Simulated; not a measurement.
# Timings for Ga15As16H: PBE, HSE06 and more

The system is a supercell of composition Ga15As16H with a charge of −1 per cell. A run at the HSE06 level (32 atoms, 1×1×1 shifted k mesh) needed 2.3 min, on 8 threads of an Intel Xeon 6975P-C (Granite Rapids), building on an earlier run. Every run below took under five minutes.

Cell: 32 atoms, edges of 9.812 Å, angles of 109.5°, 22.72 Å³ per atom. Single points with forces, run with an electronic-structure code. Settings: a 1×1×1 shifted k mesh; spin-polarised; total moment held. Each one ran with 8 threads of an Intel Xeon 6975P-C (Granite Rapids).
- PBE (plane waves to 550 eV with PAW (an earlier set)): 10 s; gap 0.12 eV, largest force 0.016 eV/Å, net moment 1.00 μB
- r²SCAN (plane waves to 500 eV with PAW (an earlier set)): 15 s; gap 0.22 eV, largest force 0.358 eV/Å, net moment 1.00 μB
- HSE06 (plane waves to 420 eV with PAW (an earlier set); started from an earlier run; also populations, field gradients and analysis of states): 2.3 min; largest force 0.268 eV/Å

No ratio to PBE is drawn for r²SCAN or HSE06, since the runs differ in settings. At one k point in this cell, the results of HSE06 may be off.

The HSE06 run was launched with `dft run input.yaml --threads 8 --pin off --max-ram 18841MiB --backend cpu --events-out ev --progress --plain --runs-dir out`.

Times are wall-clock times, each measured once on a shared host, where other jobs can slow it. The times of the program are those of a development build of December 2026. With spin, its times can include a search for a lower state. Gaps lie between the cell's highest filled and lowest empty level on the k mesh. The 1×1×1 mesh is coarse, and a denser one would cost more. Results belong to these settings; their convergence is not shown here.
